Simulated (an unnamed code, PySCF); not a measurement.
# C4H6B2Cl2: results and run times by method

C4H6B2Cl2 (SMILES BCC(=C=C)B(Cl)Cl) has 14 atoms, and is taken here as neutral and with spin multiplicity 1. A run at the CCSD(T)/def2-SVP level (150 basis functions) took 35 s in the unnamed code, on 4 threads of an Arm Neoverse V1.

Neighbour distances include: B–Cl 1.72 to 1.73 Å, C–C 1.29 to 1.53 Å, B–C 1.55 to 1.57 Å, C–H 1.08 to 1.09 Å. NMR calculations, computed with PySCF 2.14.0 (with in-house routines). Settings: pcSseg-1 (180 functions); density fitting. Each one ran with 1 thread of an Intel Xeon at 2.5 GHz.

| Method | Mean C shielding (ppm) | Mean H shielding (ppm) | HOMO–LUMO gap (eV) | Notes |
| --- | --- | --- | --- | --- |
| LDA | 73.1 | 26.49 | 3.71 |  |
| PBE0 | 78.9 | 27.11 | 5.74 | also field gradients and fields on a grid |

Another geometry was used too. Neighbour distances include: B–Cl 1.76 Å, C–C 1.30 to 1.54 Å, B–C 1.56 Å, C–H 1.10 Å. Single points, computed with the unnamed code. Hardware for each run: 4 threads of an Arm Neoverse V1.

| Method | Basis | Energy (hartree) | Correlation energy (hartree) | Wall time | Notes |
| --- | --- | --- | --- | --- | --- |
| MP2 | def2-TZVPP (354 functions) | −1124.65578 | −1.21242 | 14 s | 16 frozen orbitals |
| CCSD(T) | def2-SVP (150 functions) | −1123.97938 | −1.06787 | 35 s | 16 frozen orbitals |

No ratio is drawn from the two times, since the runs differ in settings.

Neighbour distances include: B–Cl 1.72 to 1.73 Å, C–C 1.29 to 1.53 Å, B–C 1.55 to 1.57 Å, C–H 1.08 to 1.09 Å. Single point, computed with the unnamed code. Settings: def2-SVP (150 functions); no search from other starts. r²SCAN-D4 took 2.2 s on 4 threads of an Arm Neoverse V1. Result: energy −1125.52399 hartree.

The CCSD(T)/def2-SVP run was launched with `dft run input.yaml --threads 4 --pin off --max-ram 7830MiB --events-out events.jsonl --progress --plain --runs-dir runs`.

Each time is the wall time of a single run on a host shared with other jobs, which makes it rough. The unnamed code was a development build of December 2026, and later builds may differ in speed. Unless noted, its times include a search for a lower state from other starts. Results belong to these settings; their convergence is not shown here.
